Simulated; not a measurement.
# SiHBrF at 6 levels of theory: results, times and hardware

SiHBrF has 4 atoms, and is taken here with a charge of −1 and with spin multiplicity 1. A run at the CCSD(T)/def2-TZVPPD level (162 basis functions) finished in 62 s, on 2 threads of an Arm Neoverse V2.

Neighbour distances: Si–Br 2.24 Å, Si–F 1.65 Å. No bond of normal length joins SiBrF and H, which come within 2.46 Å. Single points, run with an electronic-structure code. Settings: def2-TZVPPD (162 functions). Each one ran with 2 threads of an Arm Neoverse V2.
- PBE-D4: 1.8 s; energy −2963.55357 hartree
- r²SCAN-D4: 3.6 s; energy −2964.08714 hartree
- B3LYP-D4: 3.0 s; energy −2964.22794 hartree
- PBE0-D4: 2.4 s; energy −2963.65084 hartree, HOMO–LUMO gap 1.76 eV
- ωB97M-V: 9.0 s; energy −2963.97133 hartree
- CCSD(T) (15 frozen orbitals): 62 s; energy −2962.11959 hartree, correlation energy −0.72282 hartree

On like hardware and at like settings, r²SCAN-D4 took about 2.0 times as long as PBE-D4, ωB97M-V about 5.0 times and CCSD(T) about 34 times. The highest filled level lies above zero in at least one run, where the extra charge is then held only by the finite basis. The T1 diagnostic reaches 0.050, so coupled cluster is less dependable here than usual.

The CCSD(T) run was launched with `dft run in.yaml --threads 2 --pin off --events-out ev --progress --plain --max-ram 4352MiB`.

Times are wall-clock times, each measured once on a host shared with other jobs, which makes it rough. The program was a development build of December 2026, and later builds may differ in speed. Unless noted, its times include a search for a lower state from other starts. Results belong to these settings; their convergence is not shown here.
